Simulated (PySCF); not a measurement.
# The cost of calculations on C6H3ClF2

C6H3ClF2 (SMILES Fc1ccc(F)c(Cl)c1) has 12 atoms, and is taken here as neutral and with spin multiplicity 1. A TDDFT calculation at the PBE0/def2-SVPD level (217 basis functions) needed 44 s in PySCF, on 1 thread of an Arm Neoverse V1. Every run below took under a minute.

Neighbour distances: C–Cl 1.72 Å, C–F 1.34 Å, C–C 1.38 to 1.39 Å, C–H 1.08 Å. TDDFT calculation with polarisability and fields on a grid, run with PySCF 2.14.0 (with in-house routines). Settings: def2-SVPD (217 functions); density fitting. PBE0 (6 singlets and 2 triplets) took 44 s on 1 thread of an Arm Neoverse V1. Result: lowest singlet excitation 5.16 eV, HOMO–LUMO gap 6.22 eV.

Another geometry was used too. Neighbour distances: C–Cl 1.72 Å, C–F 1.32 to 1.33 Å, C–C 1.39 to 1.40 Å, C–H 1.09 Å. Single point, run with PySCF 2.14.0 (with in-house routines). Settings: ma-def2-TZVP (339 functions); density fitting; continuum solvent, dimethylsulfoxide. ωB97X-D3(BJ) took 36 s on 1 thread of an Arm Neoverse V1. Result: energy −890.62932 hartree, HOMO–LUMO gap 10.35 eV, dipole 2.01 D.

Times are wall-clock times, each measured once on a shared host, where other jobs can slow it. The results hold for the settings shown, and need not be converged.
